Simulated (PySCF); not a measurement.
# C5H6F2GeN2 at 2 levels of theory: results, times and hardware

C5H6F2GeN2 (SMILES FC(F)c1nccn[c]1[GeH3]) has 16 atoms, and is taken here as neutral and with spin multiplicity 1. An NMR calculation at the PBE0/pcSseg-1 level (224 basis functions) needed 42 s in PySCF, on 1 thread of an Arm Neoverse V1.

Neighbour distances include: Ge–C 1.96 Å, C–F 1.36 Å, C–N 1.32 to 1.33 Å, C–C 1.39 to 1.50 Å. NMR calculation, run with PySCF 2.14.0 (with in-house routines). Settings: pcSseg-1 (224 functions); density fitting. PBE0 took 42 s on 1 thread of an Arm Neoverse V1. Result: mean C shielding 36.7 ppm, mean H shielding 25.36 ppm, HOMO–LUMO gap 5.54 eV.

Another geometry was used too. Neighbour distances include: Ge–C 1.95 Å, C–F 1.35 to 1.36 Å, C–N 1.33 to 1.34 Å, C–C 1.39 to 1.50 Å. NMR calculation, computed with PySCF 2.14.0 (with in-house routines). Settings: pcSseg-1 (224 functions); density fitting; continuum solvent, benzene. PW91 took 32 s on 1 thread of an Arm Neoverse V1. Result: mean C shielding 30.8 ppm, mean H shielding 25.26 ppm, HOMO–LUMO gap 3.15 eV.

Times are wall-clock times, each measured once on a host shared with other jobs, which makes it rough. Results belong to these settings; their convergence is not shown here.
